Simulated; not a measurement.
# How long does r²SCAN take for HfCl3?

The system is a crystal of composition HfCl3. A run at the r²SCAN level (8 atoms, 8×8×6 k mesh) took 2.0 min, on 1 thread of an Intel Xeon Platinum 8488C (Sapphire Rapids). Every run below took under five minutes.

Cell: 8 atoms, space group C2/m, edges of 6.193, 6.193 and 7.291 Å, angles of 98.1°, 98.1° and 117.3°, 29.89 Å³ per atom. Single points with forces and stress, computed with an electronic-structure code. Settings: no spin polarisation. Each run used 1 thread of an Intel Xeon Platinum 8488C (Sapphire Rapids).

| Method | Basis | k mesh | Gap (eV) | Pressure (GPa) | Largest force (eV/Å) | Wall time |
| --- | --- | --- | --- | --- | --- | --- |
| PBE | PAW, 420 eV | 4×4×2 | 0.35 | 0.0 | 0.005 | 7.8 s |
| r²SCAN | PAW, 500 eV | 8×8×6 | 0.65 | −1.0 | 0.185 | 2.0 min |

No ratio is drawn from the two times, since the runs differ in settings.

The r²SCAN run was launched with `dft run input.yaml --threads 1 --pin off --max-ram 2560MiB --backend cpu --events-out ev --progress --plain --runs-dir out`.

Times are wall-clock times, each measured once on a host shared with other jobs, which makes it rough. The times of the program are those of a development build of December 2026. Gaps are read on the k mesh, which can miss the band edges. Results belong to these settings; their convergence is not shown here.
